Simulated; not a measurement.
# How long does r²SCAN take for PtGa5?

The system is a crystal of composition PtGa5. A run at the r²SCAN level (6 atoms, 8×8×6 k mesh) took 45 s, on 1 thread of an Arm Neoverse V2. Every run below took under five minutes.

Cell: 6 atoms, space group P4/mmm, edges of 4.377, 4.377 and 5.965 Å, angles of 90°, 19.05 Å³ per atom. Single points with forces and stress, run with an electronic-structure code. Settings: an 8×8×6 k mesh; no spin polarisation. Each run used 1 thread of an Arm Neoverse V2.

| Method | Basis | Gap (eV) | Pressure (GPa) | Largest force (eV/Å) | Wall time | Notes |
| --- | --- | --- | --- | --- | --- | --- |
| PBE | PAW, 420 eV | none | 0.0 | 0.001 | 2.1 min | also bands on a path, DOS, Bader charges, populations and fields on a grid |
| r²SCAN | PAW, 500 eV | none | −4.0 | 0.090 | 45 s |  |

No ratio is drawn from the two times, since the runs differ in settings.

The r²SCAN run was launched with `dft run input.yaml --threads 1 --pin off --max-ram 2560MiB --backend cpu --events-out ev --progress --plain --runs-dir out`.

Each time is the wall time of a single run on a shared host, where other jobs can slow it. The program was a development build of December 2026, and later builds may differ in speed. The results hold for the settings shown, and need not be converged.
